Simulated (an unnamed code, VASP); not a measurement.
# How long does HSE06 take for Hg4Cd8Te12?

The system is an interface cell of composition Hg4Cd8Te12. A run at the HSE06 level (24 atoms, 4×4×1 k mesh) needed 43 s in the unnamed code, on one NVIDIA GB300 GPU and 8 threads of an Arm Neoverse V2.

Cell: 24 atoms, edges of 4.589, 4.589 and 45.048 Å, angles of 90°, 90° and 120°. Single points with forces, populations and analysis of states, computed with the unnamed code. Settings: a 4×4×1 k mesh; no spin polarisation. Each one ran with one NVIDIA GB300 GPU and 8 threads of an Arm Neoverse V2.

| Method | Basis | Gap (eV) | Largest force (eV/Å) | Wall time |
| --- | --- | --- | --- | --- |
| r²SCAN | PAW, 500 eV | 0.19 | 0.065 | 5.3 s |
| HSE06 | PAW, 420 eV | 0.57 | 0.055 | 43 s |

No ratio is drawn from the two times, since the runs differ in settings.

The cell is the same as above. Single points with forces and stress, run with VASP 6.6.1. Settings: no spin polarisation.

| Method | Basis | k mesh | Gap (eV) | Largest force (eV/Å) |
| --- | --- | --- | --- | --- |
| PBEsol | PAW (Cd, Hg, Te), 400 eV | 6×6×1 | none | 0.005 |
| r²SCAN | PAW (Cd, Hg, Te), 440 eV | 4×4×1 | 0.20 | 0.056 |

The HSE06 run was launched with `dft run in.yaml --threads 8 --pin off --max-ram 118750MiB --runs-dir r --events-out ev --progress --plain --backend cuda --devices 0,`.

Each time is the wall time of a single run on a host shared with other jobs, which makes it rough. Other jobs may have used the GPU too. The unnamed code was a development build of December 2026, and later builds may differ in speed. Gaps lie between the cell's highest filled and lowest empty level on the k mesh. The results hold for the settings shown, and need not be converged.
